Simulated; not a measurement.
# What PBE and r²SCAN0 cost for CH7SbSi

CH7SbSi has 10 atoms, and is taken here with a charge of +1 and with spin multiplicity 2. A run at the r²SCAN0/def2-TZVP level (160 basis functions) needed 21 s, on 4 threads of an Arm Neoverse V2. Every run below took under a minute.

Neighbour distances include: Si–Sb 2.57 Å, C–Sb 2.17 Å, Sb–H 1.71 Å, Si–H 1.49 Å. Single points, computed with an electronic-structure code. Settings: core potential. Each run used 4 threads of an Arm Neoverse V2.
- PBE-D4 (def2-TZVPD, 199 functions; restricted open-shell; also forces): 16 s; energy −571.53954 hartree
- LC-ωPBE (def2-SVPD, 132 functions; restricted open-shell; no search from other starts; also forces): 2.1 s; energy −571.51527 hartree
- r²SCAN0 (def2-TZVP, 160 functions; unrestricted): 21 s; energy −571.75483 hartree

No ratio to PBE-D4/def2-TZVPD is drawn for LC-ωPBE/def2-SVPD or r²SCAN0/def2-TZVP, since the runs differ in settings.

The r²SCAN0/def2-TZVP run was launched with `dft run in.yaml --threads 4 --pin off --events-out ev --progress --plain --max-ram 10444MiB`.

Each time is the wall time of a single run on a shared host, where other jobs can slow it. The times of the program are those of a development build of December 2026. Unless noted, its times include a search for a lower state from other starts. Results belong to these settings; their convergence is not shown here.
